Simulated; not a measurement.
The cost of calculations on MgSiH2

MgSiH2 has 4 atoms, and is taken here as neutral and with spin multiplicity 1. A run at the full CI/6-31G level (30 basis functions) took 60 s, on 1 thread of an Arm Neoverse V2. Every run below took under five minutes.

Neighbour distances: Mg–Si 2.67 Å, Si–H 1.53 Å, Mg–H 1.72 Å. The geometry need not be a minimum. Single points, computed with an electronic-structure code. Settings: 6-31G (30 functions). Each one ran with 1 thread of an Arm Neoverse V2.

Method          Energy (hartree)  Correlation energy (hartree)  Wall time  Notes
LDA             −488.48493        –                             2.3 s      unrestricted
PBE             −490.34525        –                             4.1 s      unrestricted
r²SCAN          −490.56447        –                             7.5 s      unrestricted
HF              −489.56462        –                             0.42 s     unrestricted
B3LYP           −490.66849        –                             2.9 s      unrestricted
PBE0            −490.39155        –                             2.2 s      unrestricted
ωB97M-V         −490.58317        –                             11 s       unrestricted
B2PLYP          −490.35467        –                             2.8 s      10 frozen orbitals; unrestricted
MP2             −489.62373        −0.05911                      0.45 s     no frozen orbitals; unrestricted
RPA@PBE         −489.69296        −0.14387                      5.5 s      10 frozen orbitals; unrestricted
SC-NEVPT2(2,2)  −489.61887        –                             0.63 s     frozen core
CCSD(T)         −489.64228        −0.07766                      1.5 s      10 frozen orbitals; unrestricted
CCSDT(Q)        −489.64299        −0.07836                      6.5 s      10 frozen orbitals; unrestricted
CCSDTQ          −489.64302        −0.08593                      7.5 s      10 frozen orbitals
full CI         −489.64302        –                             60 s       10 frozen orbitals

At the same numerical settings on the same kind of machine, full CI took about 7.9 times as long as CCSDTQ. ⟨S²⟩ of the unrestricted determinant reaches 0.65, against 0.00 for a pure spin state. CCSDT(Q) lies 0.71 millihartree below CCSD(T). The T1 diagnostic reaches 0.067, so coupled cluster is less dependable here than usual.

The full CI run was launched with:
    dft run in.yaml --threads 1 --pin off --events-out ev --progress --plain --max-ram 2393MiB

Each time is the wall time of a single run on a shared host, where other jobs can slow it. The program was a development build of December 2026, and later builds may differ in speed. Unless noted, its times include a search for a lower state from other starts. Results belong to these settings; their convergence is not shown here.
